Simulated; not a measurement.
# The cost of calculations on Ge2PH

Ge2PH has 4 atoms, and is taken here with a charge of +1 and with spin multiplicity 2. A run at the CCSDT(Q)/cc-pVDZ level (77 basis functions) finished in 8.6 min, on 1 thread of an Arm Neoverse N1. Every run below took under ten minutes.

Neighbour distances: Ge–Ge 2.39 Å, Ge–P 2.21 to 2.30 Å, Ge–H 1.54 Å. Single points, computed with an electronic-structure code. Settings: cc-pVDZ (77 functions). Each one ran with 1 thread of an Arm Neoverse N1.

| Method | Energy (hartree) | Correlation energy (hartree) | Wall time | Notes |
| --- | --- | --- | --- | --- |
| PBE | −4494.80688 | – | 24 s | unrestricted |
| B97M-V | −4494.71262 | – | 1.8 min | unrestricted |
| r²SCAN | −4495.53253 | – | 76 s | unrestricted; also forces |
| HF | −4491.69131 | – | 33 s | unrestricted |
| B3LYP | −4495.68975 | – | 32 s | unrestricted |
| CAM-B3LYP | −4495.81360 | – | 25 s | unrestricted |
| PBE0 | −4494.93209 | – | 22 s | unrestricted; also forces |
| B2PLYP | −4494.61970 | – | 29 s | 33 frozen orbitals; unrestricted |
| MP2 | −4491.94760 | −0.26335 | 88 s | 33 frozen orbitals; restricted open-shell |
| RPA@PBE | −4492.09941 | −0.45477 | 36 s | 33 frozen orbitals; unrestricted |
| CCSD(T) | −4491.99172 | −0.30748 | 2.9 min | 33 frozen orbitals; restricted open-shell; also forces |
| CCSDT(Q) | −4491.99491 | −0.30359 | 8.6 min | 33 frozen orbitals; unrestricted |

No ratio to PBE is drawn for the higher levels, because of different settings or searches for a lower state. MP2 gives 86 % of the correlation energy of CCSD(T).

The CCSDT(Q) run was launched with `dft run in.yaml --threads 1 --pin off --events-out ev --progress --plain --max-ram 2393MiB`.

Each time is the wall time of a single run on a host shared with other jobs, which makes it rough. The times of the program are those of a development build of December 2026. Unless noted, its times include a search for a lower state from other starts. Results belong to these settings; their convergence is not shown here.
